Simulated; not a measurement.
# Timings for C4H8F: r²SCAN, CCSD(T) and more

C4H8F (SMILES CC[C+](C)F) has 13 atoms, and is taken here with a charge of +1 and with spin multiplicity 1. A run at the CCSD(T)/def2-SVP level (110 basis functions) needed 13 s, on 2 threads of an Intel Xeon at 2.7 GHz. Every run below took under a minute.

Neighbour distances: C–F 1.29 Å, C–C 1.46 to 1.53 Å, C–H 1.10 to 1.13 Å. Single points, run with an electronic-structure code. Hardware for each run: 2 threads of an Intel Xeon at 2.7 GHz.

| Method | Basis | Energy (hartree) | Correlation energy (hartree) | HOMO–LUMO gap (eV) | Wall time | Notes |
| --- | --- | --- | --- | --- | --- | --- |
| PBE0 | def2-TZVPD (260 functions) | −256.58739 | – | 6.44 | 10 s | also forces |
| MP2 | def2-TZVPP (267 functions) | −256.29258 | −0.90531 | – | 7.8 s | 5 frozen orbitals |
| CCSD(T) | def2-SVP (110 functions) | −255.89366 | −0.80547 | – | 13 s | 5 frozen orbitals |

No ratio to PBE0/def2-TZVPD is drawn for MP2/def2-TZVPP or CCSD(T)/def2-SVP, since the runs differ in settings.

Another geometry was used too. Neighbour distances: C–F 1.29 Å, C–C 1.45 to 1.52 Å, C–H 1.09 to 1.10 Å. Single point, run with an electronic-structure code. Settings: def2-SVP (110 functions); no search from other starts. r²SCAN-D4 took 1.6 s on 2 threads of an Intel Xeon at 2.7 GHz. Result: energy −256.44093 hartree.

The CCSD(T)/def2-SVP run was launched with `dft run input.yaml --threads 2 --pin off --max-ram 4350MiB --events-out events.jsonl --progress --plain --runs-dir runs`.

Each time is the wall time of a single run on a host shared with other jobs, which makes it rough. The program was a development build of December 2026, and later builds may differ in speed. Unless noted, its times include a search for a lower state from other starts. The results hold for the settings shown, and need not be converged.
